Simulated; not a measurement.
# Timings for KGeHS2: HF and r²SCAN

KGeHS2 (SMILES [S]=[Ge]1[SH+][K-]1) has 5 atoms, and is taken here as neutral and with spin multiplicity 1. A run at the r²SCAN-D4/def2-SVP level (97 basis functions) took 2.5 s, on 2 threads of an Arm Neoverse V1. Every run below took under ten seconds.

Neighbour distances: K–Ge 3.10 Å, Ge–S 2.07 to 2.37 Å, K–S 2.89 Å, S–H 1.32 Å. Single points, run with an electronic-structure code. Hardware for each run: 2 threads of an Arm Neoverse V1.
- r²SCAN-D4 (def2-SVP, 97 functions; no search from other starts): 2.5 s; energy −3473.33425 hartree
- HF (STO-3G, 50 functions): 0.28 s; energy −3431.77910 hartree

No cost ratio is given, since the runs differ in settings.

The r²SCAN-D4/def2-SVP run was launched with `dft run input.yaml --threads 2 --pin off --max-ram 4350MiB --events-out events.jsonl --progress --plain --runs-dir runs`.

Each time is the wall time of a single run on a shared host, where other jobs can slow it. The program was a development build of December 2026, and later builds may differ in speed. Unless noted, its times include a search for a lower state from other starts. The results hold for the settings shown, and need not be converged.
